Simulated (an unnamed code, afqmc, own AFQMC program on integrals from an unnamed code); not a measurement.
# How long does CCSD(T) take for C3H9GaS?

C3H9GaS has 14 atoms, and is taken here with a charge of +1 and with spin multiplicity 2. A run at the CCSD(T)/def2-TZVPP level (309 basis functions) needed 64 s in the unnamed code, on one NVIDIA H100 GPU and 1 thread of an AMD EPYC 7R13 (Zen 3).

Neighbour distances include: Ga–S 2.22 Å, Ga–C 1.97 to 1.98 Å, C–C 1.52 Å, S–H 1.35 Å. The geometry need not be a minimum. Single points, computed with the unnamed code. Settings: unrestricted. Each run used one NVIDIA H100 GPU and 1 thread of an AMD EPYC 7R13 (Zen 3).

| Method | Basis | Energy (hartree) | Correlation energy (hartree) | Wall time | Notes |
| --- | --- | --- | --- | --- | --- |
| PBE | def2-TZVP (232 functions) | −2441.91808 | – | 9.5 s |  |
| r²SCAN | def2-TZVP (232 functions) | −2442.43781 | – | 9.5 s |  |
| B3LYP | def2-TZVP (232 functions) | −2442.62335 | – | 12 s |  |
| PBE0 | def2-TZVP (232 functions) | −2442.00278 | – | 8.0 s |  |
| ωB97M-V | def2-TZVP (232 functions) | −2442.32759 | – | 20 s |  |
| B2PLYP | def2-TZVP (232 functions) | −2441.86585 | – | 7.0 s | 22 frozen orbitals |
| MP2 | def2-QZVPP (600 functions) | −2440.27144 | −0.79556 | 20 s | 22 frozen orbitals |
| CCSD(T) | def2-TZVPP (309 functions) | −2440.26380 | −0.84532 | 64 s | 22 frozen orbitals |

No ratio to PBE/def2-TZVP is drawn for the higher levels, because of different settings or searches for a lower state.

The geometry is the same as above. Single point, run with afqmc (an in-house AFQMC program). Settings: def2-SVP (137 functions); unrestricted; 29 correlated electrons; integrals made beforehand; AFQMC/CISD (phaseless, with the CISD trial state; statistical error 0.46 millihartree). Result: energy −2439.59656 hartree.

The CCSD(T)/def2-TZVPP run was launched with `dft run in.yaml --threads 1 --pin off --events-out ev --progress --plain --max-ram 24576MiB --backend cuda --devices 0, --max-vram 18GiB`.

Each time is the wall time of a single run on a shared host, where other jobs can slow it. Other jobs may have used the GPU too. The times of the unnamed code are those of a development build of December 2026. Unless noted, its times include a search for a lower state from other starts. The results hold for the settings shown, and need not be converged.
